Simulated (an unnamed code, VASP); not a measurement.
# What HSE06 cost for Mg5Zn3O8

The system is a periodic cell of composition Mg5Zn3O8. A run at the HSE06 level (64 atoms, 1×1×1 k mesh) finished in 8.3 min in VASP, on one NVIDIA H100 GPU and 4 MPI ranks on an AMD EPYC 7R13 (Zen 3).

Cell: 64 atoms, space group P1, edges of 8.469 Å, angles of 90°, 9.49 Å³ per atom. Single point with forces and stress, computed with VASP 6.6.1. Settings: plane waves to 520 eV with PAW (Mg, O, Zn); a 1×1×1 k mesh; no spin polarisation. HSE06 (PRECFOCK = Fast) took 8.3 min on one NVIDIA H100 GPU and 4 MPI ranks on an AMD EPYC 7R13 (Zen 3). Result: gap 4.18 eV, pressure −0.3 GPa, largest force 0.173 eV/Å.

The time of HSE06 includes a first step with PBE, which took 2.2 min. A busy host probably lengthened the run of HSE06.

Starting cell: 64 atoms, space group P1, edges of 8.467 Å, angles of 90°, 9.49 Å³ per atom. Relaxation of the atoms and part of the cell, computed with the unnamed code. Further output: populations. Settings: plane waves to 420 eV with PAW; a 1×1×1 shifted k mesh; no spin polarisation; symmetry off; PBEsol. Result: relaxed volume 9.49 Å³/atom, gap 3.64 eV.

Each step of the HSE06 run was launched with `mpirun -np 4 vasp_gam > vasp.out`.

Times are wall-clock times, each measured once on a shared host, where other jobs can slow it. Other jobs may have used the GPU too. The unnamed code was a development build of December 2026. Gaps are read on the k mesh, which can miss the band edges. The 1×1×1 mesh is coarse, and a denser one would cost more. Results belong to these settings; their convergence is not shown here.
